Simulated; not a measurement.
# YN2H5O at 2 levels of theory: results, times and hardware

YN2H5O has 9 atoms, and is taken here as neutral and with spin multiplicity 3, which need not be its ground state. A run at the r²SCAN-D4/def2-SVP level (98 basis functions) finished in 5.7 s, on 2 threads of an Arm Neoverse V1.

Neighbour distances include: Y–O 2.77 Å, Y–N 2.84 to 2.90 Å, N–O 1.41 Å, N–N 1.36 Å. Single points, run with an electronic-structure code. Settings: unrestricted. Each one ran with 2 threads of an Arm Neoverse V1.

| Method | Basis | Energy (hartree) | Wall time | Notes |
| --- | --- | --- | --- | --- |
| r²SCAN-D4 | def2-SVP (98 functions) | −225.57482 | 5.7 s | no search from other starts; core potential |
| HF | STO-3G (47 functions) | −3481.50178 | 1.5 s |  |

No cost ratio is given, since the runs differ in settings.

The r²SCAN-D4/def2-SVP run was launched with `dft run input.yaml --threads 2 --pin off --max-ram 5220MiB --events-out events.jsonl --progress --plain --runs-dir runs`.

Each time is the wall time of a single run on a shared host, where other jobs can slow it. The program was a development build of December 2026, and later builds may differ in speed. Unless noted, its times include a search for a lower state from other starts. Results belong to these settings; their convergence is not shown here.
